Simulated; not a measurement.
# Si3H4Cl2 at 2 levels of theory: results, times and hardware

Si3H4Cl2 (SMILES [SiH3][Si](Cl)=[SiH]Cl) has 9 atoms, and is taken here as neutral and with spin multiplicity 1. A run at the r²SCAN-D4/def2-SVP level (110 basis functions) needed 1.2 s, on 2 threads of an Intel Xeon 6975P-C (Granite Rapids). Every run below took under ten seconds.

Neighbour distances: Si–Cl 2.03 to 2.09 Å, Si–Si 2.24 to 2.32 Å, Si–H 1.47 Å. Single points, computed with an electronic-structure code. Each run used 2 threads of an Intel Xeon 6975P-C (Granite Rapids).
- r²SCAN-D4 (def2-SVP, 110 functions; no search from other starts): 1.2 s; energy −1790.62050 hartree, HOMO–LUMO gap 2.18 eV
- HF (STO-3G, 49 functions): 0.16 s; energy −1768.34231 hartree

No ratio is drawn from the two times, since the runs differ in settings.

The r²SCAN-D4/def2-SVP run was launched with `dft run input.yaml --threads 2 --pin off --max-ram 4350MiB --events-out events.jsonl --progress --plain --runs-dir runs`.

Each time is the wall time of a single run on a host shared with other jobs, which makes it rough. The program was a development build of December 2026, and later builds may differ in speed. Unless noted, its times include a search for a lower state from other starts. The results hold for the settings shown, and need not be converged.
